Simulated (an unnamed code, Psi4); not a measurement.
# The cost of calculations on C4H2

C4H2 (SMILES C#C[C]=[CH+]) has 6 atoms, and is taken here with a charge of +1 and with spin multiplicity 4, which need not be its ground state. A run at the CCSD/def2-SVPD level (96 basis functions) needed 91 s in Psi4, on 1 thread of an Intel Xeon 6975P-C (Granite Rapids).

Neighbour distances: C–C 1.23 to 1.33 Å, C–H 1.06 Å. Single points, run with Psi4 1.11. Settings: unrestricted.

| Method | Basis | Energy (hartree) | Correlation energy (hartree) | Wall time | Hardware | Notes |
| --- | --- | --- | --- | --- | --- | --- |
| HF | 3-21G (40 functions) | −151.20354 | – | 1.9 s | 1 thread, Intel Xeon Platinum 8488C (Sapphire Rapids) |  |
| B3LYP | 6-31G* (64 functions) | −152.99140 | – | 28 s | 1 thread, Intel Xeon Platinum 8488C (Sapphire Rapids) | Cartesian functions |
| HSE06 | def2-SVPD (96 functions) | −152.69829 | – | 1.9 min | 1 thread, Intel Xeon Platinum 8488C (Sapphire Rapids) |  |
| MP3 | def2-SVPD (96 functions) | −152.39731 | −0.45454 | 27 s | 1 thread, Intel Xeon Platinum 8488C (Sapphire Rapids) | 4 frozen orbitals |
| CCSD | def2-SVPD (96 functions) | −152.41035 | −0.46758 | 91 s | 1 thread, Intel Xeon 6975P-C (Granite Rapids) | 4 frozen orbitals |

No ratio to HF/3-21G is drawn for the higher levels, since the runs differ in hardware or settings. ⟨S²⟩ of the unrestricted determinant reaches 3.94, against 3.75 for a pure spin state. The T1 diagnostic reaches 0.049, so coupled cluster is less dependable here than usual.

Another geometry was used too. Neighbour distances: C–C 1.24 to 1.33 Å, C–H 1.08 Å. Single point, computed with the unnamed code. Settings: ANO-RCC-VTZP (148 functions); unrestricted; no search from other starts; wPBEh. Result: energy −152.93720 hartree.

The CCSD/def2-SVPD run was launched with `psi4 job.in job.out -n 1`.

Each time is the wall time of a single run on a host shared with other jobs, which makes it rough. The unnamed code was a development build of December 2026. The results hold for the settings shown, and need not be converged.
